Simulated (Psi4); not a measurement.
# BH2SOCl at 5 levels of theory: results, times and hardware

BH2SOCl has 6 atoms, and is taken here with a charge of −1 and with spin multiplicity 2. A run at the B3LYP/def2-SVPD level (113 basis functions) took 62 s in Psi4, on 1 thread of an AMD EPYC 7R43 (Zen 3). Every run below took under five minutes.

Neighbour distances include: B–Cl 1.77 Å, B–S 1.80 Å, B–O 1.35 Å, S–H 1.34 Å. Single points, run with Psi4 1.11. Settings: def2-SVPD (113 functions); unrestricted.
- PBE: 52 s on 1 thread of an Intel Xeon Platinum 8259CL (Cascade Lake); energy −958.97130 hartree
- M06-L (also forces): 3.2 min on 1 thread of an AMD EPYC 7R43 (Zen 3); energy −959.41348 hartree
- r²SCAN (also forces): 2.7 min on 1 thread of an AMD EPYC 7R43 (Zen 3); energy −959.33547 hartree
- B3LYP (also forces): 62 s on 1 thread of an AMD EPYC 7R43 (Zen 3); energy −959.48197 hartree
- PBE0 (also forces): 56 s on 1 thread of an AMD EPYC 7R43 (Zen 3); energy −959.04202 hartree

On like hardware and at like settings, B3LYP took about 0.32 times as long as M06-L. A ratio under one can come from fewer iterations or a quieter host. No ratio to M06-L is drawn for PBE0, since the runs differ in settings. The highest filled level lies above zero in at least one run, where the extra charge is then held only by the finite basis.

The B3LYP run was launched with `psi4 --qcschema job.json -n 1 --memory 1600MB`.

Times are wall-clock times, each measured once on a shared host, where other jobs can slow it. The results hold for the settings shown, and need not be converged.
